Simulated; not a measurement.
# What HF and r²SCAN cost for BSiNH6

BSiNH6 (SMILES [BH3-][SiH+]N) has 9 atoms, and is taken here as neutral and with spin multiplicity 1. A run at the r²SCAN-D4/def2-SVP level (76 basis functions) finished in 3.9 s, on 1 thread of an Intel Xeon at 2.5 GHz (Skylake/Cascade Lake). Every run below took under ten seconds.

Neighbour distances include: Si–N 1.71 Å, B–Si 1.94 Å, Si–H 1.48 Å, N–H 1.01 Å. Single points, computed with an electronic-structure code. Hardware for each run: 1 thread of an Intel Xeon at 2.5 GHz (Skylake/Cascade Lake).

| Method | Basis | Energy (hartree) | HOMO–LUMO gap (eV) | Wall time | Notes |
| --- | --- | --- | --- | --- | --- |
| r²SCAN-D4 | def2-SVP (76 functions) | −372.44880 | 4.72 | 3.9 s | no search from other starts |
| HF | STO-3G (25 functions) | −367.17275 | – | 0.92 s |  |

No cost ratio is given, since the runs differ in settings.

The r²SCAN-D4/def2-SVP run was launched with `dft run input.yaml --threads 1 --pin off --max-ram 2610MiB --events-out events.jsonl --progress --plain --runs-dir runs`.

Each time is the wall time of a single run on a host shared with other jobs, which makes it rough. The program was a development build of December 2026, and later builds may differ in speed. Unless noted, its times include a search for a lower state from other starts. The results hold for the settings shown, and need not be converged.
